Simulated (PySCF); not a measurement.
# C3H11BF2P2: results and run times by method

C3H11BF2P2 (SMILES C[B-](C)(C)[P+](F)(F)P) has 19 atoms, and is taken here as neutral and with spin multiplicity 1. An NMR calculation at the PBE0/pcSseg-1 level (205 basis functions) took 27 s in PySCF, on 1 thread of an Arm Neoverse V2. Every run below took under a minute.

Neighbour distances include: P–P 2.20 Å, P–F 1.60 Å, B–P 1.93 Å, B–C 1.63 Å. NMR calculations, run with PySCF 2.14.0 (with in-house routines). Settings: pcSseg-1 (205 functions); density fitting. Hardware for each run: 1 thread of an Arm Neoverse V2.
- PBE0 (continuum solvent, dimethylsulfoxide): 27 s; mean C shielding 179.7 ppm, mean H shielding 30.73 ppm, HOMO–LUMO gap 7.12 eV
- ωB97X-D: 37 s; mean C shielding 179.7 ppm, mean H shielding 30.91 ppm, HOMO–LUMO gap 10.36 eV

No ratio is drawn from the two times, since the runs differ in settings.

Each time is the wall time of a single run on a host shared with other jobs, which makes it rough. Results belong to these settings; their convergence is not shown here.
